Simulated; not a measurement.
# SnSiBrCl2: results and run times by method

SnSiBrCl2 has 5 atoms, and is taken here with a charge of +1 and with spin multiplicity 1. A run at the r²SCAN-D4/def2-SVP level (112 basis functions) needed 2.0 s, on 2 threads of an Intel Xeon Platinum 8259CL (Cascade Lake). Every run below took under ten seconds.

Neighbour distances: Sn–Cl 2.33 Å, Si–Br 2.29 Å, Si–Cl 1.98 Å. No bond of normal length joins SiBrCl and SnCl, which come within 3.23 Å. Single points, run with an electronic-structure code. Each run used 2 threads of an Intel Xeon Platinum 8259CL (Cascade Lake).

| Method | Basis | Energy (hartree) | HOMO–LUMO gap (eV) | Wall time | Notes |
| --- | --- | --- | --- | --- | --- |
| r²SCAN-D4 | def2-SVP (112 functions) | −3997.49055 | 2.34 | 2.0 s | no search from other starts; core potential |
| HF | STO-3G (72 functions) | −9702.65247 | – | 1.2 s |  |

No cost ratio is given, since the runs differ in settings.

The r²SCAN-D4/def2-SVP run was launched with `dft run input.yaml --threads 2 --pin off --max-ram 4350MiB --events-out events.jsonl --progress --plain --runs-dir runs`.

Each time is the wall time of a single run on a shared host, where other jobs can slow it. The times of the program are those of a development build of December 2026. Unless noted, its times include a search for a lower state from other starts. Results belong to these settings; their convergence is not shown here.
